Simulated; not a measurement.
# Timings for C5H10O3: HF and r²SCAN

C5H10O3 (SMILES CCOC1OCCO1) has 18 atoms, and is taken here as neutral and with spin multiplicity 1. A run at the r²SCAN-D4/def2-SVP level (162 basis functions) finished in 2.8 s, on 4 threads of an Arm Neoverse V1.

Neighbour distances: C–O 1.38 to 1.42 Å, C–C 1.52 to 1.54 Å, C–H 1.09 to 1.10 Å. Single points, run with an electronic-structure code. Each run used 4 threads of an Arm Neoverse V1.

| Method | Basis | Energy (hartree) | Wall time | Notes |
| --- | --- | --- | --- | --- |
| r²SCAN-D4 | def2-SVP (162 functions) | −421.65342 | 2.8 s | no search from other starts |
| HF | STO-3G (50 functions) | −414.41762 | 0.24 s |  |

No ratio is drawn from the two times, since the runs differ in settings.

The r²SCAN-D4/def2-SVP run was launched with `dft run input.yaml --threads 4 --pin off --max-ram 7830MiB --events-out events.jsonl --progress --plain --runs-dir runs`.

Each time is the wall time of a single run on a host shared with other jobs, which makes it rough. The program was a development build of December 2026, and later builds may differ in speed. Unless noted, its times include a search for a lower state from other starts. Results belong to these settings; their convergence is not shown here.
